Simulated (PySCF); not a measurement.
# C4H3BCl2FS: results and run times by method

C4H3BCl2FS (SMILES F[B-](Cl)(Cl)c1ccsc1) has 12 atoms, and is taken here with a charge of −1 and with spin multiplicity 1. An NMR calculation at the PBE0/pcSseg-1 level (189 basis functions) finished in 18 s in PySCF, on 1 thread of an Arm Neoverse V2. Every run below took under a minute.

Neighbour distances include: B–Cl 1.91 to 1.92 Å, C–S 1.73 Å, B–F 1.39 Å, C–C 1.37 to 1.44 Å. NMR calculation, computed with PySCF 2.14.0 (with in-house routines). Settings: pcSseg-1 (189 functions); density fitting. PBE0 took 18 s on 1 thread of an Arm Neoverse V2. Result: mean C shielding 44.7 ppm, mean H shielding 24.37 ppm, HOMO–LUMO gap 6.31 eV.

The geometry is the same as above. Single point, run with PySCF 2.14.0 (with in-house routines). Settings: ma-def2-SVP (189 functions); density fitting. ωB97X-D3(BJ) took 11 s on 1 thread of an Arm Neoverse V2. Result: energy −1597.27762 hartree, HOMO–LUMO gap 9.84 eV.

Times are wall-clock times, each measured once on a shared host, where other jobs can slow it. The results hold for the settings shown, and need not be converged.
